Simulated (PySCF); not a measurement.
Timings for C2H8O3SSi: KT2 and B97-2

C2H8O3SSi (SMILES CS(=O)(=O)C[SiH2]O) has 15 atoms, and is taken here as neutral and with spin multiplicity 1. An NMR calculation at the B97-2/pcSseg-1 level (173 basis functions) took 23 s in PySCF, on 1 thread of an Intel Xeon 6975P-C (Granite Rapids).

Neighbour distances include: S–O 1.44 to 1.45 Å, C–S 1.78 to 1.82 Å, Si–O 1.60 Å, Si–C 1.91 Å. NMR calculations, computed with PySCF 2.14.0 (with in-house routines). Settings: pcSseg-1 (173 functions); density fitting. Hardware for each run: 1 thread of an Intel Xeon 6975P-C (Granite Rapids).

Method  Mean C shielding (ppm)  Mean H shielding (ppm)  HOMO–LUMO gap (eV)  Wall time  Notes
KT2     135.1                   27.74                   6.51                17 s       continuum solvent, acetone
B97-2   136.9                   27.98                   8.63                23 s       continuum solvent, methanol

No cost ratio is given, since the runs differ in settings.

Times are wall-clock times, each measured once on a shared host, where other jobs can slow it. Results belong to these settings; their convergence is not shown here.
